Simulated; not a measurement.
# How long does CCSD(T) take for Pd3S2?

Pd3S2 has 5 atoms, and is taken here as neutral and with spin multiplicity 1. A run at the CCSD(T)/def2-SVP level (129 basis functions) finished in 2.4 min, on 4 threads of an Arm Neoverse V2, building on an earlier run. Every run below took under five minutes.

Neighbour distances: Pd–Pd 2.81 to 2.85 Å, Pd–S 2.23 to 2.31 Å. Single points, run with an electronic-structure code. Settings: no search from other starts; core potential; started from an earlier run. Hardware for each run: 4 threads of an Arm Neoverse V2.

| Method | Basis | Energy (hartree) | Correlation energy (hartree) | HOMO–LUMO gap (eV) | Dipole (D) | Wall time | Notes |
| --- | --- | --- | --- | --- | --- | --- | --- |
| PBE-D4 | def2-TZVP (194 functions) | −1180.02419 | – | 0.17 | 2.32 | 4.2 s | also forces |
| revPBE-D4 | def2-TZVP (194 functions) | −1180.34620 | – | 0.17 | – | 3.4 s |  |
| r²SCAN-D4 | def2-TZVP (194 functions) | −1180.35496 | – | 0.27 | – | 11 s |  |
| B3LYP-D4 | def2-TZVP (194 functions) | −1180.41741 | – | 1.49 | – | 6.5 s |  |
| PBE0-D4 | def2-TZVP (194 functions) | −1179.93439 | – | 1.79 | – | 8.0 s |  |
| PBE-QIDH | def2-TZVP (194 functions) | −1179.38861 | – | – | – | 16 s | 10 frozen orbitals |
| MP2 | def2-TZVP (194 functions) | −1178.15976 | −2.01445 | – | – | 26 s | 10 frozen orbitals |
| CCSD(T) | def2-SVP (129 functions) | −1177.30282 | −1.52800 | – | – | 2.4 min | 10 frozen orbitals |

No ratio to PBE-D4/def2-TZVP is drawn for the higher levels, since the runs differ in settings. The T1 diagnostic reaches 0.088, so coupled cluster is less dependable here than usual.

The CCSD(T)/def2-SVP run was launched with `dft run in.yaml --threads 4 --pin off --events-out ev --progress --plain --max-ram 4787MiB`.

Times are wall-clock times, each measured once on a shared host, where other jobs can slow it. The times of the program are those of a development build of December 2026. Results belong to these settings; their convergence is not shown here.
